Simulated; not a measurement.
Pb3Te2: results and run times by method

Pb3Te2 has 5 atoms, and is taken here with a charge of +1 and with spin multiplicity 2. A run at the CCSD(T)/def2-SVP level (130 basis functions) took 2.8 min, on 4 threads of an Arm Neoverse V2, building on an earlier run. Every run below took under five minutes.

Neighbour distances: Pb–Pb 3.31 Å, Pb–Te 2.77 to 2.90 Å. Single points, run with an electronic-structure code. Settings: unrestricted; no search from other starts; core potential; started from an earlier run. Hardware for each run: 4 threads of an Arm Neoverse V2.

Method      Basis                      Energy (hartree)  Correlation energy (hartree)  Wall time  Notes
LDA         def2-TZVP (250 functions)  −1113.12248       –                             4.0 s
PBE-D4      def2-TZVP (250 functions)  −1114.75807       –                             8.0 s      also forces
r²SCAN-D4   def2-TZVP (250 functions)  −1115.13520       –                             19 s
PBE0-D4     def2-TZVP (250 functions)  −1114.68514       –                             20 s
r²SCAN0-D4  def2-TZVP (250 functions)  −1114.89770       –                             37 s
CCSD(T)     def2-SVP (130 functions)   −1110.00086       −0.53529                      2.8 min    20 frozen orbitals

No ratio to PBE-D4/def2-TZVP is drawn for the higher levels, since the runs differ in settings.

The CCSD(T)/def2-SVP run was launched with:
    dft run in.yaml --threads 4 --pin off --events-out ev --progress --plain --max-ram 4787MiB

Times are wall-clock times, each measured once on a host shared with other jobs, which makes it rough. The times of the program are those of a development build of December 2026. Results belong to these settings; their convergence is not shown here.
